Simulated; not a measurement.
What BLYP and CCSD(T) cost for B2SiNH5O

B2SiNH5O has 10 atoms, and is taken here as neutral and with spin multiplicity 1. A run at the CCSD(T)/def2-TZVPP level (236 basis functions) needed 9.1 min, on 2 threads of an Arm Neoverse V1. Every run below took under ten minutes.

Neighbour distances include: Si–O 1.67 Å, Si–N 1.72 Å, B–Si 2.16 Å, B–O 1.42 Å. Single points, computed with an electronic-structure code. Hardware for each run: 2 threads of an Arm Neoverse V1.

Method     Basis                       Energy (hartree)  Correlation energy (hartree)  HOMO–LUMO gap (eV)  Dipole (D)  Wall time  Notes
BLYP-D4    def2-TZVPP (236 functions)  −472.29462        –                             3.61                –           4.3 s
revPBE-D4  def2-TZVPP (236 functions)  −472.23818        –                             3.65                –           3.4 s
B97M-V     def2-TZVPP (236 functions)  −472.25953        –                             4.22                –           14 s
r²SCAN-D4  def2-TZVPP (236 functions)  −472.21314        –                             4.28                2.23        8.5 s      also forces
BHLYP-D4   def2-TZVPP (236 functions)  −472.26601        –                             8.38                –           4.8 s
HSE06-D4   def2-TZVPP (236 functions)  −471.98898        –                             5.24                –           5.5 s
PBE0-D4    def2-TZVPP (236 functions)  −472.00591        –                             6.03                –           4.8 s
B2PLYP     def2-TZVPP (236 functions)  −472.08028        –                             –                   –           9.5 s      9 frozen orbitals
MP2        def2-QZVPP (448 functions)  −471.52726        −0.79788                      –                   –           35 s       9 frozen orbitals
RPA@PBE    def2-TZVPP (236 functions)  −471.89646        −1.24358                      –                   –           12 s       9 frozen orbitals
CCSD(T)    def2-TZVPP (236 functions)  −471.52247        −0.81146                      –                   –           9.1 min    9 frozen orbitals

With matching settings and hardware, B2PLYP/def2-TZVPP took about 2.2 times as long as BLYP-D4/def2-TZVPP, RPA@PBE/def2-TZVPP about 2.8 times and CCSD(T)/def2-TZVPP about 130 times. No ratio to BLYP-D4/def2-TZVPP is drawn for r²SCAN-D4/def2-TZVPP or MP2/def2-QZVPP, since the runs differ in settings.

The CCSD(T)/def2-TZVPP run was launched with:
    dft run in.yaml --threads 2 --pin off --events-out ev --progress --plain --max-ram 4352MiB

Each time is the wall time of a single run on a shared host, where other jobs can slow it. The times of the program are those of a development build of December 2026. Unless noted, its times include a search for a lower state from other starts. The results hold for the settings shown, and need not be converged.
